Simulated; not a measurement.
# How long does CCSD(T) take for C5H4O2S?

C5H4O2S (SMILES O=Cc1cocc1S) has 12 atoms, and is taken here as neutral and with spin multiplicity 1. A run at the CCSD(T)/def2-SVP level (136 basis functions) needed 76 s, on 2 threads of an Intel Xeon at 2.5 GHz (Skylake/Cascade Lake). Every run below took under five minutes.

Neighbour distances include: C–S 1.75 Å, C–O 1.22 to 1.37 Å, C–C 1.37 to 1.45 Å, S–H 1.36 Å. Single points, computed with an electronic-structure code. Hardware for each run: 2 threads of an Intel Xeon at 2.5 GHz (Skylake/Cascade Lake).

| Method | Basis | Energy (hartree) | Correlation energy (hartree) | Wall time | Notes |
| --- | --- | --- | --- | --- | --- |
| MP2 | def2-TZVPP (315 functions) | −740.43892 | −1.41735 | 44 s | 12 frozen orbitals |
| CCSD(T) | def2-SVP (136 functions) | −739.71545 | −1.22586 | 76 s | 12 frozen orbitals |

No cost ratio is given, since the runs differ in settings.

Another geometry was used too. Neighbour distances include: C–S 1.75 Å, C–O 1.20 to 1.35 Å, C–C 1.36 to 1.45 Å, S–H 1.33 Å. Single point, computed with an electronic-structure code. Settings: def2-SVP (136 functions); no search from other starts. r²SCAN-D4 took 6.0 s on 2 threads of an Intel Xeon at 2.5 GHz (Skylake/Cascade Lake). Result: energy −740.94889 hartree, HOMO–LUMO gap 3.40 eV.

The CCSD(T)/def2-SVP run was launched with `dft run input.yaml --threads 2 --pin off --max-ram 5220MiB --events-out events.jsonl --progress --plain --runs-dir runs`.

Times are wall-clock times, each measured once on a host shared with other jobs, which makes it rough. The times of the program are those of a development build of December 2026. Unless noted, its times include a search for a lower state from other starts. Results belong to these settings; their convergence is not shown here.
